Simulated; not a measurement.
CH7N4: results and run times by method

CH7N4 (SMILES NN[CH]NN) has 12 atoms, and is taken here as neutral and with spin multiplicity 2. A run at the r²SCAN-D4/def2-SVP level (105 basis functions) needed 2.1 s, on 2 threads of an Intel Xeon Platinum 8488C (Sapphire Rapids).

Neighbour distances: N–N 1.43 to 1.45 Å, C–N 1.39 to 1.40 Å, N–H 1.01 to 1.02 Å, C–H 1.08 Å. Single points, run with an electronic-structure code. Settings: unrestricted. Each one ran with 2 threads of an Intel Xeon Platinum 8488C (Sapphire Rapids).

Method     Basis                     Energy (hartree)  Wall time  Notes
r²SCAN-D4  def2-SVP (105 functions)  −260.84491        2.1 s      no search from other starts
HF         STO-3G (32 functions)     −256.29718        0.16 s

No cost ratio is given, since the runs differ in settings.

The r²SCAN-D4/def2-SVP run was launched with:
    dft run input.yaml --threads 2 --pin off --max-ram 4350MiB --events-out events.jsonl --progress --plain --runs-dir runs

Each time is the wall time of a single run on a shared host, where other jobs can slow it. The program was a development build of December 2026, and later builds may differ in speed. Unless noted, its times include a search for a lower state from other starts. The results hold for the settings shown, and need not be converged.
